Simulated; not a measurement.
# The cost of calculations on C2H2BO

C2H2BO (SMILES C=C=B[O-]) has 6 atoms, and is taken here with a charge of −1 and with spin multiplicity 1. A run at the CCSD(T)/def2-SVPD level (99 basis functions) finished in 7.2 s, on 1 thread of an Arm Neoverse V2.

Neighbour distances: B–O 1.24 Å, C–C 1.34 Å, B–C 1.47 Å, C–H 1.11 Å. Single points, computed with an electronic-structure code. Each one ran with 1 thread of an Arm Neoverse V2.

| Method | Basis | Energy (hartree) | Correlation energy (hartree) | HOMO–LUMO gap (eV) | Wall time | Notes |
| --- | --- | --- | --- | --- | --- | --- |
| PBE0 | def2-TZVPD (169 functions) | −177.36157 | – | 3.78 | 3.6 s | also forces |
| MP2 | def2-TZVPPD (185 functions) | −177.16366 | −0.65334 | – | 3.6 s | 4 frozen orbitals |
| CCSD(T) | def2-SVPD (99 functions) | −176.91067 | −0.59719 | – | 7.2 s | 4 frozen orbitals |

No ratio to PBE0/def2-TZVPD is drawn for MP2/def2-TZVPPD or CCSD(T)/def2-SVPD, since the runs differ in settings. The highest filled level lies above zero in at least one run, where the extra charge is then held only by the finite basis.

Another geometry was used too. Neighbour distances: B–O 1.24 Å, C–C 1.31 Å, B–C 1.45 Å, C–H 1.10 to 1.13 Å. Single point, computed with an electronic-structure code. Settings: def2-SVPD (99 functions); no search from other starts. r²SCAN-D4 took 1.7 s on 1 thread of an Arm Neoverse V2. Result: energy −177.27926 hartree.

The CCSD(T)/def2-SVPD run was launched with `dft run input.yaml --threads 1 --pin off --max-ram 2610MiB --events-out events.jsonl --progress --plain --runs-dir runs`.

Each time is the wall time of a single run on a shared host, where other jobs can slow it. The times of the program are those of a development build of December 2026. Unless noted, its times include a search for a lower state from other starts. Results belong to these settings; their convergence is not shown here.
